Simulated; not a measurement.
# How long does CCSD(T) take for BSiH4O2F?

BSiH4O2F has 9 atoms, and is taken here with a charge of −1 and with spin multiplicity 2. A run at the CCSD(T)/def2-mTZVP level (120 basis functions) took 2.5 min, on 2 threads of an Arm Neoverse V1. Every run below took under five minutes.

Neighbour distances include: Si–O 1.63 to 1.65 Å, B–F 1.32 Å, B–O 1.34 Å, Si–H 1.47 to 1.48 Å. Single points, run with an electronic-structure code. Settings: unrestricted. Each one ran with 2 threads of an Arm Neoverse V1.
- HSE06-D4 (cc-pVTZ-DK, 210 functions): 25 s; energy −567.66306 hartree
- PBE0 (aug-cc-pVDZ, 155 functions): 22 s; energy −566.81965 hartree

No ratio is drawn from the two times, since the runs differ in settings.

Another geometry was used too. Neighbour distances include: Si–O 1.85 Å, B–F 1.49 Å, B–O 1.41 Å, Si–H 1.05 to 1.56 Å. No bond of normal length joins HO and BSiH3OF, which come within 2.25 Å. The geometry need not be a minimum. Single point, computed with an electronic-structure code. Settings: def2-mTZVP (120 functions); unrestricted; scalar-relativistic. CCSD(T) (9 frozen orbitals) took 2.5 min on 2 threads of an Arm Neoverse V1. Result: energy −566.63546 hartree, correlation energy −0.83724 hartree.

The CCSD(T)/def2-mTZVP run was launched with `dft run in.yaml --threads 2 --pin off --events-out ev --progress --plain --max-ram 4352MiB`.

Each time is the wall time of a single run on a host shared with other jobs, which makes it rough. The program was a development build of December 2026, and later builds may differ in speed. Unless noted, its times include a search for a lower state from other starts. The results hold for the settings shown, and need not be converged.
